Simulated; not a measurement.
# What HF and r²SCAN cost for CHFINaSi

CHFINaSi has 6 atoms, and is taken here as neutral and with spin multiplicity 1. A run at the r²SCAN-D4/def2-SVP level (92 basis functions) needed 4.5 s, on 1 thread of an Arm Neoverse V1. Every run below took under ten seconds.

Neighbour distances include: Si–I 2.73 Å, Na–I 2.96 Å, Na–Si 3.17 Å, Si–C 1.80 Å. Single points, computed with an electronic-structure code. Each one ran with 1 thread of an Arm Neoverse V1.
- r²SCAN-D4 (def2-SVP, 92 functions; no search from other starts; core potential): 4.5 s; energy −887.78548 hartree
- HF (STO-3G, 56 functions): 0.80 s; energy −7432.19473 hartree

No ratio is drawn from the two times, since the runs differ in settings.

The r²SCAN-D4/def2-SVP run was launched with `dft run input.yaml --threads 1 --pin off --max-ram 2610MiB --events-out events.jsonl --progress --plain --runs-dir runs`.

Times are wall-clock times, each measured once on a shared host, where other jobs can slow it. The times of the program are those of a development build of December 2026. Unless noted, its times include a search for a lower state from other starts. The results hold for the settings shown, and need not be converged.
